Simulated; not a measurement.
# Timings for GaSiH2BrClF: HF and r²SCAN

GaSiH2BrClF has 7 atoms, and is taken here as neutral and with spin multiplicity 1. A run at the r²SCAN-D4/def2-SVP level (124 basis functions) needed 1.2 s, on 2 threads of an Intel Xeon 6975P-C (Granite Rapids). Every run below took under ten seconds.

Neighbour distances include: Si–Br 2.24 Å, Ga–Cl 2.44 Å, Ga–Si 2.66 Å, Si–Cl 2.45 Å. No bond of normal length joins GaSiBrClF, H and H, which come within 0.81 Å. Single points, computed with an electronic-structure code. Hardware for each run: 2 threads of an Intel Xeon 6975P-C (Granite Rapids).
- r²SCAN-D4 (def2-SVP, 124 functions; no search from other starts): 1.2 s; energy −5348.86645 hartree, HOMO–LUMO gap 3.26 eV
- HF (STO-3G, 61 functions): 1.3 s; energy −5284.92382 hartree

No ratio is drawn from the two times, since the runs differ in settings.

The r²SCAN-D4/def2-SVP run was launched with `dft run input.yaml --threads 2 --pin off --max-ram 4350MiB --events-out events.jsonl --progress --plain --runs-dir runs`.

Times are wall-clock times, each measured once on a shared host, where other jobs can slow it. The program was a development build of December 2026, and later builds may differ in speed. Unless noted, its times include a search for a lower state from other starts. The results hold for the settings shown, and need not be converged.
